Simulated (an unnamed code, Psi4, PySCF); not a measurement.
The cost of calculations on C2H2Cl2

C2H2Cl2 (SMILES ClC=CCl) has 6 atoms, and is taken here as neutral and with spin multiplicity 1. A run at the CCSD(T)/def2-TZVPP level (174 basis functions) needed 19 s in the unnamed code, on 4 threads of an Arm Neoverse V1.

Neighbour distances: C–Cl 1.71 Å, C–C 1.32 Å, C–H 1.08 Å. Single points, run with the unnamed code.

Method     Basis                       Energy (hartree)  Correlation energy (hartree)  HOMO–LUMO gap (eV)  Wall time  Hardware                    Notes
LDA        def2-TZVPP (174 functions)  −994.15505        –                             4.50                0.55 s     4 threads, Arm Neoverse V1
BLYP-D4    def2-TZVPP (174 functions)  −997.81863        –                             4.55                0.90 s     4 threads, Arm Neoverse V1
B97M-V     def2-TZVPP (174 functions)  −997.60667        –                             5.12                4.1 s      4 threads, Arm Neoverse V1
r²SCAN-D4  def2-TZVPP (174 functions)  −997.73704        –                             4.98                2.4 s      4 threads, Arm Neoverse V1  also forces
HF         def2-SVPD (110 functions)   −995.53090        –                             12.94               4.2 s      1 thread, Arm Neoverse V1
HSE06-D4   def2-TZVPP (174 functions)  −997.43172        –                             5.93                1.4 s      4 threads, Arm Neoverse V1
LC-ωPBE    def2-TZVPP (174 functions)  −997.53485        –                             11.66               1.2 s      4 threads, Arm Neoverse V1
PBE0-D4    def2-TZVPP (174 functions)  −997.45171        –                             6.71                1.3 s      4 threads, Arm Neoverse V1
B2PLYP     def2-TZVPP (174 functions)  −997.51406        –                             –                   2.2 s      4 threads, Arm Neoverse V1  12 frozen orbitals
MP2        def2-QZVPP (314 functions)  −996.70679        −0.75692                      –                   7.0 s      4 threads, Arm Neoverse V1  12 frozen orbitals
RPA@PBE    def2-TZVPP (174 functions)  −997.01160        −1.13491                      –                   2.0 s      4 threads, Arm Neoverse V1  12 frozen orbitals
CCSD(T)    def2-TZVPP (174 functions)  −996.69461        −0.77362                      –                   19 s       4 threads, Arm Neoverse V1  12 frozen orbitals

At the same numerical settings on the same kind of machine, B2PLYP/def2-TZVPP took about 0.54 times as long as B97M-V/def2-TZVPP, RPA@PBE/def2-TZVPP about 0.49 times and CCSD(T)/def2-TZVPP about 4.6 times. A ratio under one can come from fewer iterations or a quieter host. No ratio to B97M-V/def2-TZVPP is drawn for MP2/def2-QZVPP, since the runs differ in settings.

Neighbour distances: C–Cl 1.71 Å, C–C 1.32 Å, C–H 1.08 Å. Single points, run with Psi4 1.11. Settings: 6-311+G** (116 functions).

Method  Energy (hartree)  Correlation energy (hartree)  HOMO–LUMO gap (eV)  Dipole (D)  Notes
PBE     −997.35314        –                             4.81                1.74        also forces
r²SCAN  −997.71694        –                             5.21                1.85        also forces
HF      −995.90094        –                             11.82               2.20
HSE06   −997.47365        –                             6.15                1.88        also forces
B2PLYP  −997.45218        –                             –                   –           12 frozen orbitals; density fitting for correlation
MP2     −996.45900        −0.55807                      –                   –           12 frozen orbitals
MP3     −996.49148        −0.59054                      –                   –           12 frozen orbitals
CCSD    −996.49635        −0.59541                      –                   –           12 frozen orbitals

MP2 gives 94 % of the correlation energy of CCSD.

Neighbour distances: C–Cl 1.71 Å, C–C 1.32 Å, C–H 1.08 Å. Single points, run with PySCF 2.14.0. Settings: def2-SVPD (110 functions). Hardware for each run: 1 thread of an Arm Neoverse V1.

Method   Energy (hartree)  Correlation energy (hartree)  HOMO–LUMO gap (eV)  Notes
PBE      −996.97987        –                             4.60
r²SCAN   −997.34759        –                             5.03
B3LYP    −997.48385        –                             6.28
B2PLYP   −997.08336        –                             –                   12 frozen orbitals
CCSD(T)  −996.15664        −0.62574                      –                   12 frozen orbitals

Neighbour distances: C–Cl 1.71 Å, C–C 1.32 Å, C–H 1.08 Å. Single points, computed with the unnamed code. Hardware for each run: 1 thread of an Arm Neoverse V1.

Method  Basis                    Energy (hartree)  Correlation energy (hartree)  HOMO–LUMO gap (eV)  Dipole (D)  Wall time  Notes
SVWN5   pcseg-2 (156 functions)  −994.19407        –                             4.70                1.75        2.1 s      also forces
CCSDT   3-21G (48 functions)     −991.32040        −0.30960                      –                   –           15 s       12 frozen orbitals

No cost ratio is given, since the runs differ in settings.

The CCSD(T)/def2-TZVPP run was launched with:
    dft run in.yaml --threads 4 --pin off --events-out ev --progress --plain --max-ram 10444MiB

Each time is the wall time of a single run on a host shared with other jobs, which makes it rough. The unnamed code was a development build of December 2026, and later builds may differ in speed. Unless noted, its times include a search for a lower state from other starts. The results hold for the settings shown, and need not be converged.
